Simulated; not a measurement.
# How long does CCSD(T) take for Ca2Se3?

Ca2Se3 has 5 atoms, and is taken here as neutral and with spin multiplicity 1. A run at the CCSD(T)/def2-SVP level (144 basis functions) finished in 28 s, on 4 threads of an AMD EPYC 7B13 (Zen 3), building on an earlier run.

Neighbour distances: Se–Se 2.45 Å, Ca–Se 2.66 to 2.84 Å, Ca–Ca 3.29 Å. Single points, computed with an electronic-structure code. Settings: no search from other starts. Each run used 4 threads of an AMD EPYC 7B13 (Zen 3).

| Method | Basis | Energy (hartree) | Correlation energy (hartree) | HOMO–LUMO gap (eV) | Dipole (D) | Wall time | Notes |
| --- | --- | --- | --- | --- | --- | --- | --- |
| PBE-D4 | def2-TZVP (216 functions) | −8558.59034 | – | 2.08 | 0.74 | 3.7 s | started from an earlier run; also forces |
| r²SCAN-D4 | def2-TZVP (216 functions) | −8560.00707 | – | 2.36 | – | 6.0 s | started from an earlier run |
| HF | STO-3G (80 functions) | −8460.81747 | – | 6.71 | – | 0.70 s |  |
| B3LYP-D4 | def2-TZVP (216 functions) | −8560.24890 | – | 3.09 | – | 6.0 s | started from an earlier run |
| PBE0-D4 | def2-TZVP (216 functions) | −8558.90751 | – | 3.55 | – | 7.0 s | started from an earlier run |
| PBE-QIDH | def2-TZVP (216 functions) | −8557.74214 | – | – | – | 9.5 s | 37 frozen orbitals; started from an earlier run |
| MP2 | def2-TZVP (216 functions) | −8554.51791 | −1.20681 | – | – | 7.0 s | 37 frozen orbitals; started from an earlier run |
| CCSD(T) | def2-SVP (144 functions) | −8553.23084 | −0.98004 | – | – | 28 s | 37 frozen orbitals; started from an earlier run |

No ratio to PBE-D4/def2-TZVP is drawn for the higher levels, since the runs differ in settings.

The CCSD(T)/def2-SVP run was launched with `dft run in.yaml --threads 4 --pin off --events-out ev --progress --plain --max-ram 4787MiB`.

Times are wall-clock times, each measured once on a host shared with other jobs, which makes it rough. The program was a development build of December 2026, and later builds may differ in speed. Results belong to these settings; their convergence is not shown here.
